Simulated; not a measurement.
What PBE and CCSD(T) cost for W2Si2

W2Si2 has 4 atoms, and is taken here as neutral and with spin multiplicity 1. A run at the CCSD(T)/def2-TZVPP level (196 basis functions) finished in 3.9 min, on 4 threads of an Arm Neoverse V1, building on an earlier run.

Neighbour distances: W–Si 2.23 to 2.29 Å, Si–Si 2.57 Å. Single points, computed with an electronic-structure code. Settings: no search from other starts; core potential; started from an earlier run. Each run used 4 threads of an Arm Neoverse V1.

Method      Basis                       Energy (hartree)  Correlation energy (hartree)  HOMO–LUMO gap (eV)  Dipole (D)  Wall time  Notes
PBE-D4      def2-TZVP (154 functions)   −712.68679        –                             –                   1.79        5.5 s      also forces
r²SCAN-D4   def2-TZVP (154 functions)   −712.86888        –                             0.46                –           12 s
PBE0-D4     def2-TZVP (154 functions)   −712.60048        –                             2.08                –           7.0 s
r²SCAN0-D4  def2-TZVP (154 functions)   −712.72879        –                             2.36                –           14 s
PBE-QIDH    def2-TZVP (154 functions)   −712.15876        –                             –                   –           11 s       10 frozen orbitals
CCSD(T)     def2-TZVPP (196 functions)  −711.46406        −1.17208                      –                   –           3.9 min    10 frozen orbitals

No ratio to PBE-D4/def2-TZVP is drawn for the higher levels, since the runs differ in settings. The T1 diagnostic reaches 0.061, so coupled cluster is less dependable here than usual.

The CCSD(T)/def2-TZVPP run was launched with:
    dft run in.yaml --threads 4 --pin off --events-out ev --progress --plain --max-ram 3916MiB

Times are wall-clock times, each measured once on a host shared with other jobs, which makes it rough. The times of the program are those of a development build of December 2026. The results hold for the settings shown, and need not be converged.
